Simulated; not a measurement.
# Timings for Ga15P16H: PBE, HSE06 and more

The system is a supercell of composition Ga15P16H with a charge of −2 per cell. A run at the HSE06 level (32 atoms, 1×1×1 shifted k mesh) needed 14 s, on one NVIDIA H100 GPU and 2 threads of an AMD EPYC 7R13 (Zen 3), building on an earlier run.

Cell: 32 atoms, edges of 9.442 Å, angles of 109.5°, 20.25 Å³ per atom. Single points with forces, computed with an electronic-structure code. Settings: a 1×1×1 shifted k mesh; no spin polarisation. Each one ran with one NVIDIA H100 GPU and 2 threads of an AMD EPYC 7R13 (Zen 3).

| Method | Basis | Gap (eV) | Largest force (eV/Å) | Wall time | Notes |
| --- | --- | --- | --- | --- | --- |
| LDA | PAW (an earlier set), 420 eV | 1.82 | 0.349 | 3.6 s |  |
| PBE | PAW (an earlier set), 550 eV | 1.96 | 0.041 | 10 s |  |
| r²SCAN | PAW (an earlier set), 500 eV | 2.28 | 0.317 | 6.8 s |  |
| HSE06 | PAW (an earlier set), 420 eV | – | 0.250 | 14 s | started from an earlier run; also populations and analysis of states |

No ratio to PBE is drawn for r²SCAN or HSE06, since the runs differ in settings. At one k point in this cell, the results of HSE06 may be off.

Times are wall-clock times, each measured once on a shared host, where other jobs can slow it. Other jobs may have used the GPU too. The times of the program are those of a development build of December 2026. Gaps lie between the cell's highest filled and lowest empty level on the k mesh. The 1×1×1 mesh is coarse, and a denser one would cost more. The results hold for the settings shown, and need not be converged.
